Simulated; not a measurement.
# C7H9Cl3Ti at 8 levels of theory: results, times and hardware

C7H9Cl3Ti has 20 atoms, and is taken here as neutral and with spin multiplicity 1. A run at the RPA@HF/def2-mTZVPP level (292 basis functions) took 8.5 s, on 4 threads of an Arm Neoverse V2. Every run below took under a minute.

Neighbour distances: Ti–Cl 2.21 Å, Ti–C 2.33 to 2.34 Å, C–C 1.41 to 1.53 Å, C–H 1.09 to 1.10 Å. Single points, computed with an electronic-structure code. Each run used 4 threads of an Arm Neoverse V2.

| Method | Basis | Energy (hartree) | Correlation energy (hartree) | HOMO–LUMO gap (eV) | Dipole (D) | Wall time | Notes |
| --- | --- | --- | --- | --- | --- | --- | --- |
| PBE-D4 | def2-TZVP (427 functions) | −2501.50240 | – | 2.90 | – | 10 s | no search from other starts; started from an earlier run |
| r²SCAN-D4 | def2-TZVP (427 functions) | −2502.35626 | – | 3.15 | – | 20 s | no search from other starts; started from an earlier run |
| HF | def2-TZVP (427 functions) | −2497.55614 | – | 11.30 | – | 21 s | no search from other starts; started from an earlier run |
| B3LYP-D4 | 6-31G (147 functions) | −2502.34625 | – | 4.39 | – | 4.7 s | no search from other starts |
| PBE0-D4 | def2-TZVP (427 functions) | −2501.64889 | – | 4.89 | 4.78 | 34 s | no search from other starts; started from an earlier run; also forces |
| r²SCANh-D4 | def2-TZVP (427 functions) | −2502.32315 | – | 3.91 | – | 33 s | no search from other starts; started from an earlier run |
| MP2 | def2-SVP (228 functions) | −2498.38258 | −1.70631 | – | – | 7.0 s | 27 frozen orbitals; no search from other starts; started from an earlier run |
| RPA@HF | def2-mTZVPP (292 functions) | −2499.32167 | −1.80021 | – | – | 8.5 s | 31 frozen orbitals; density fitting |

No ratio to PBE-D4/def2-TZVP is drawn for the higher levels, because of different settings or a start from an earlier run.

The RPA@HF/def2-mTZVPP run was launched with `dft run in.yaml --threads 4 --pin off --events-out ev --progress --plain --max-ram 6963MiB`.

Each time is the wall time of a single run on a shared host, where other jobs can slow it. The times of the program are those of a development build of December 2026. Unless noted, its times include a search for a lower state from other starts. The results hold for the settings shown, and need not be converged.
